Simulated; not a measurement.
# AlGe2HCl at 2 levels of theory: results, times and hardware

AlGe2HCl (SMILES [Cl][Ge]1=[Ge+][AlH]1) has 5 atoms, and is taken here with a charge of +1 and with spin multiplicity 1. A run at the r²SCAN-D4/def2-SVP level (105 basis functions) took 7.5 s, on 1 thread of an Intel Xeon at 2.5 GHz (Skylake/Cascade Lake). Every run below took under ten seconds.

Neighbour distances: Ge–Ge 2.36 Å, Ge–Cl 2.08 Å, Al–Ge 2.43 to 2.71 Å, Al–H 1.57 Å. Single points, run with an electronic-structure code. Hardware for each run: 1 thread of an Intel Xeon at 2.5 GHz (Skylake/Cascade Lake).
- r²SCAN-D4 (def2-SVP, 105 functions; no search from other starts): 7.5 s; energy −4856.17842 hartree, HOMO–LUMO gap 1.34 eV
- HF (STO-3G, 55 functions): 2.4 s; energy −4797.49107 hartree

No cost ratio is given, since the runs differ in settings.

The r²SCAN-D4/def2-SVP run was launched with `dft run input.yaml --threads 1 --pin off --max-ram 2610MiB --events-out events.jsonl --progress --plain --runs-dir runs`.

Each time is the wall time of a single run on a shared host, where other jobs can slow it. The program was a development build of December 2026, and later builds may differ in speed. Unless noted, its times include a search for a lower state from other starts. The results hold for the settings shown, and need not be converged.
